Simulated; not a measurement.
# The cost of calculations on Al143N144

The system is a supercell of composition Al143N144 with a charge of −2 per cell. A run at the HSE06 level (287 atoms, 1×1×1 shifted k mesh) finished in 20 min, on one NVIDIA GB300 GPU and 8 threads of an Arm Neoverse V2.

Cell: 287 atoms, edges of 12.455, 16.180 and 14.951 Å, angles of 90°, 10.50 Å³ per atom. Single point with forces, populations and analysis of states, computed with an electronic-structure code. Settings: plane waves to 420 eV with PAW; a 1×1×1 shifted k mesh; spin-polarised; symmetry off. HSE06 took 20 min on one NVIDIA GB300 GPU and 8 threads of an Arm Neoverse V2. Result: gap 0.39 eV, largest force 0.601 eV/Å, net moment 1.00 μB.

The forces show that the atoms are well away from equilibrium.

Starting cell: 287 atoms, edges of 12.455, 16.180 and 14.951 Å, angles of 90°, 10.50 Å³ per atom. Its atoms' positions may differ from those above. Relaxation of the atoms, computed with an electronic-structure code. Further output: populations. Settings: plane waves to 420 eV with PAW; a 1×1×1 shifted k mesh; spin-polarised; symmetry off. PBEsol took 1.9 min on one NVIDIA GB300 GPU and 8 threads of an Arm Neoverse V2. Result: gap 0.02 eV, net moment 1.00 μB.

The HSE06 run was launched with `dft run in.yaml --threads 8 --pin off --max-ram 76000MiB --runs-dir r --events-out ev --progress --plain --backend cuda --devices 0,`.

Each time is the wall time of a single run on a shared host, where other jobs can slow it. Other jobs may have used the GPU too. The times of the program are those of a development build of December 2026. With spin, its times can include a search for a lower state. Gaps lie between the cell's highest filled and lowest empty level on the k mesh. Results belong to these settings; their convergence is not shown here.
